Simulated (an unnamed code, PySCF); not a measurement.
# The cost of calculations on C4H5ClO2S

C4H5ClO2S (SMILES O=S1(=O)CC=C(Cl)C1) has 13 atoms, and is taken here as neutral and with spin multiplicity 1. A run at the CCSD(T)/def2-SVP level (145 basis functions) finished in 38 s in the unnamed code, on 4 threads of an Arm Neoverse V1.

Neighbour distances include: S–O 1.46 Å, C–Cl 1.72 Å, C–S 1.82 to 1.83 Å, C–C 1.34 to 1.49 Å. Single points, run with the unnamed code. Hardware for each run: 4 threads of an Arm Neoverse V1.

| Method | Basis | Energy (hartree) | Correlation energy (hartree) | Wall time | Notes |
| --- | --- | --- | --- | --- | --- |
| MP2 | def2-TZVPP (340 functions) | −1162.72266 | −1.49710 | 12 s | 16 frozen orbitals |
| CCSD(T) | def2-SVP (145 functions) | −1161.77898 | −1.27083 | 38 s | 16 frozen orbitals |

No ratio is drawn from the two times, since the runs differ in settings.

Another geometry was used too. Neighbour distances include: S–O 1.43 Å, C–Cl 1.72 Å, C–S 1.84 Å, C–C 1.33 to 1.48 Å. TDDFT calculation with polarisability and fields on a grid, run with PySCF 2.14.0 (with in-house routines). Settings: def2-SVPD (220 functions); density fitting; PBE0 (6 singlets and 2 triplets). Result: lowest singlet excitation 6.28 eV, HOMO–LUMO gap 6.94 eV.

Another geometry was used too. Neighbour distances include: S–O 1.43 Å, C–Cl 1.72 Å, C–S 1.83 to 1.84 Å, C–C 1.33 to 1.48 Å. Single point, run with the unnamed code. Settings: def2-SVP (145 functions); no search from other starts. r²SCAN-D4 took 2.6 s on 4 threads of an Arm Neoverse V1. Result: energy −1163.47076 hartree.

The CCSD(T)/def2-SVP run was launched with `dft run input.yaml --threads 4 --pin off --max-ram 7830MiB --events-out events.jsonl --progress --plain --runs-dir runs`.

Times are wall-clock times, each measured once on a host shared with other jobs, which makes it rough. The unnamed code was a development build of December 2026, and later builds may differ in speed. Unless noted, its times include a search for a lower state from other starts. Results belong to these settings; their convergence is not shown here.
